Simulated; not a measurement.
# Timings for Si3N4: PBE, CCSD(T) and more

Si3N4 has 7 atoms, and is taken here as neutral and with spin multiplicity 1. A run at the CCSD(T)/def2-TZVPP level (250 basis functions) needed 8.5 min, on 4 threads of an Arm Neoverse V1, building on an earlier run. Every run below took under ten minutes.

Neighbour distances: Si–N 1.64 to 2.26 Å, N–N 1.24 to 1.46 Å. Single points, run with an electronic-structure code. Settings: no search from other starts. Each run used 4 threads of an Arm Neoverse V1.

| Method | Basis | Energy (hartree) | Correlation energy (hartree) | HOMO–LUMO gap (eV) | Wall time | Notes |
| --- | --- | --- | --- | --- | --- | --- |
| PBE-D4 | def2-TZVP (235 functions) | −1086.85334 | – | 0.56 | 2.7 s | started from an earlier run |
| r²SCAN-D4 | def2-TZVP (235 functions) | −1087.30760 | – | 0.79 | 6.0 s | started from an earlier run |
| HF | 6-31G (75 functions) | −1084.22528 | – | 8.04 | 0.45 s |  |
| PBE0-D4 | def2-TZVP (235 functions) | −1086.90127 | – | 2.56 | 4.4 s | started from an earlier run |
| r²SCAN0-D4 | def2-TZVP (235 functions) | −1087.24720 | – | 2.70 | 7.0 s | started from an earlier run |
| ωB97M-V | def2-TZVP (235 functions) | −1087.42244 | – | 6.77 | 12 s | started from an earlier run |
| B2GP-PLYP | def2-mTZVP (142 functions) | −1086.72830 | – | – | 3.6 s | 19 frozen orbitals |
| MP2 | def2-TZVP (235 functions) | −1085.66923 | −1.07202 | – | 4.3 s | 19 frozen orbitals; started from an earlier run |
| RPA@PBE | def2-TZVP (235 functions) | −1086.19716 | −1.69959 | – | 6.5 s | 19 frozen orbitals; started from an earlier run |
| CCSD(T) | def2-TZVPP (250 functions) | −1085.75777 | −1.16016 | – | 8.5 min | 19 frozen orbitals; started from an earlier run |

No ratio to PBE-D4/def2-TZVP is drawn for the higher levels, because of different settings or a start from an earlier run.

The CCSD(T)/def2-TZVPP run was launched with `dft run in.yaml --threads 4 --pin off --events-out ev --progress --plain --max-ram 4787MiB`.

Times are wall-clock times, each measured once on a shared host, where other jobs can slow it. The program was a development build of December 2026, and later builds may differ in speed. The results hold for the settings shown, and need not be converged.
